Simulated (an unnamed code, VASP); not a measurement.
# The cost of calculations on InBiTe3

The system is a crystal of composition InBiTe3. A relaxation of cell and atoms at the r²SCAN+rVV10 level (5 atoms, 6×6×6 k mesh) needed 4.7 min in the unnamed code, on 2 threads of an Arm Neoverse V1.

Starting cell: 5 atoms, space group R3m, edges of 10.145 Å, angles of 24.6°, 31.81 Å³ per atom. Relaxation of cell and atoms, computed with the unnamed code. Further output: fields on a grid. Settings: plane waves to 500 eV with PAW; a 6×6×6 k mesh; no spin polarisation. r²SCAN+rVV10 took 4.7 min on 2 threads of an Arm Neoverse V1. Result: relaxed volume 33.10 Å³/atom, gap 0.49 eV.

The cell is the same as at the start above. Single point with forces, stress and fields on a grid, computed with VASP 6.6.1. Settings: plane waves to 500 eV with PAW (Bi_d, In_d, Te); a 6×6×6 k mesh; no spin polarisation; PBEsol. Result: gap 0.25 eV, pressure 0.0 GPa, largest force 0.021 eV/Å.

A busy host probably lengthened the run of PBEsol.

The r²SCAN+rVV10 run was launched with `dft run input.yaml --threads 2 --pin off --max-ram 2211MiB --backend cpu --events-out ev --progress --plain --runs-dir out`.

Times are wall-clock times, each measured once on a host shared with other jobs, which makes it rough. The unnamed code was a development build of December 2026, and later builds may differ in speed. Gaps are read on the k mesh, which can miss the band edges. The results hold for the settings shown, and need not be converged.
